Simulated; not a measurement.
What PBE and CCSD(T) cost for KCl2

KCl2 has 3 atoms, and is taken here with a charge of −1 and with spin multiplicity 1. A run at the CCSD(T)/def2-TZVPPD level (138 basis functions) finished in 3.2 s, on 4 threads of an Arm Neoverse V1, building on an earlier run. Every run below took under ten seconds.

Neighbour distances: K–Cl 2.87 Å. Single points, run with an electronic-structure code. Settings: no search from other starts; started from an earlier run. Each run used 4 threads of an Arm Neoverse V1.

Method      Basis                        Energy (hartree)  Correlation energy (hartree)  HOMO–LUMO gap (eV)  Wall time  Notes
LDA         def2-TZVPD (128 functions)   −1515.84918       –                             3.92                0.55 s
PBE-D4      def2-TZVPD (128 functions)   −1519.97003       –                             3.77                1.0 s
r²SCAN-D4   def2-TZVPD (128 functions)   −1520.46974       –                             4.54                2.2 s      also forces
HF          def2-TZVPD (128 functions)   −1518.38106       –                             9.41                0.55 s
BHLYP-D4    def2-TZVPD (128 functions)   −1520.58166       –                             6.91                1.3 s
r²SCAN0-D4  def2-TZVPD (128 functions)   −1520.46565       –                             5.95                2.3 s
ωB97M-V     def2-TZVPD (128 functions)   −1520.49850       –                             8.12                3.4 s
MP2         def2-TZVPD (128 functions)   −1518.94002       −0.55892                      –                   0.65 s     15 frozen orbitals
RPA@PBE     def2-TZVPD (128 functions)   −1519.25135       −0.89611                      –                   1.6 s      15 frozen orbitals
CCSD(T)     def2-TZVPPD (138 functions)  −1519.00852       −0.62741                      –                   3.2 s      15 frozen orbitals

No ratio to PBE-D4/def2-TZVPD is drawn for the higher levels, because of different settings or a start from an earlier run.

The CCSD(T)/def2-TZVPPD run was launched with:
    dft run in.yaml --threads 4 --pin off --events-out ev --progress --plain --max-ram 3916MiB

Times are wall-clock times, each measured once on a shared host, where other jobs can slow it. The program was a development build of December 2026, and later builds may differ in speed. The results hold for the settings shown, and need not be converged.
